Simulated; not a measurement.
# How long does PBE0 take for AlN?

The system is a periodic cell of composition AlN. A run at the PBE0 level (96 atoms, 1×1×1 shifted k mesh) needed 30 s, on one NVIDIA GB300 GPU and 8 threads of an Arm Neoverse V2.

Cell: 96 atoms, space group P1, edges of 9.341, 10.787 and 9.967 Å, angles of 90°, 10.46 Å³ per atom. Single points with forces, populations and analysis of states, computed with an electronic-structure code. Settings: plane waves to 420 eV with PAW; a 1×1×1 shifted k mesh; no spin polarisation; symmetry off. Hardware for each run: one NVIDIA GB300 GPU and 8 threads of an Arm Neoverse V2.
- PBEsol (also stress): 5.3 s; gap 4.71 eV, largest force 4.067 eV/Å
- PBE0: 30 s; gap 6.92 eV, largest force 4.164 eV/Å

No cost ratio is given, since the runs differ in settings. The gap is 2.21 eV wider with PBE0 than with PBEsol. The forces show that the atoms are well away from equilibrium.

The PBE0 run was launched with `dft run in.yaml --threads 8 --pin off --max-ram 118750MiB --runs-dir r --events-out ev --progress --plain --backend cuda --devices 0,`.

Times are wall-clock times, each measured once on a shared host, where other jobs can slow it. Other jobs may have used the GPU too. The times of the program are those of a development build of December 2026. Gaps are read on the k mesh, which can miss the band edges. Results belong to these settings; their convergence is not shown here.
